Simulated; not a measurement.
# C5H8O2Si at 3 levels of theory: results, times and hardware

C5H8O2Si (SMILES CC1C=CC(=O)O[SiH2]1) has 16 atoms, and is taken here as neutral and with spin multiplicity 1. A run at the CCSD(T)/def2-SVP level (156 basis functions) needed 59 s, on 4 threads of an Arm Neoverse V1. Every run below took under a minute.

Neighbour distances include: Si–O 1.71 Å, Si–C 1.89 Å, C–O 1.21 to 1.37 Å, C–C 1.36 to 1.55 Å. Single points, computed with an electronic-structure code. Each run used 4 threads of an Arm Neoverse V1.

| Method | Basis | Energy (hartree) | Correlation energy (hartree) | Wall time | Notes |
| --- | --- | --- | --- | --- | --- |
| MP2 | def2-TZVPP (371 functions) | −634.23106 | −1.38936 | 16 s | 12 frozen orbitals |
| CCSD(T) | def2-SVP (156 functions) | −633.56545 | −1.22577 | 59 s | 12 frozen orbitals |

No ratio is drawn from the two times, since the runs differ in settings.

Another geometry was used too. Neighbour distances include: Si–O 1.63 Å, Si–C 1.91 Å, C–O 1.20 to 1.34 Å, C–C 1.33 to 1.54 Å. Single point, computed with an electronic-structure code. Settings: def2-SVP (156 functions); no search from other starts. r²SCAN-D4 took 2.9 s on 4 threads of an Arm Neoverse V1. Result: energy −634.75383 hartree.

The CCSD(T)/def2-SVP run was launched with `dft run input.yaml --threads 4 --pin off --max-ram 7830MiB --events-out events.jsonl --progress --plain --runs-dir runs`.

Times are wall-clock times, each measured once on a shared host, where other jobs can slow it. The times of the program are those of a development build of December 2026. Unless noted, its times include a search for a lower state from other starts. Results belong to these settings; their convergence is not shown here.
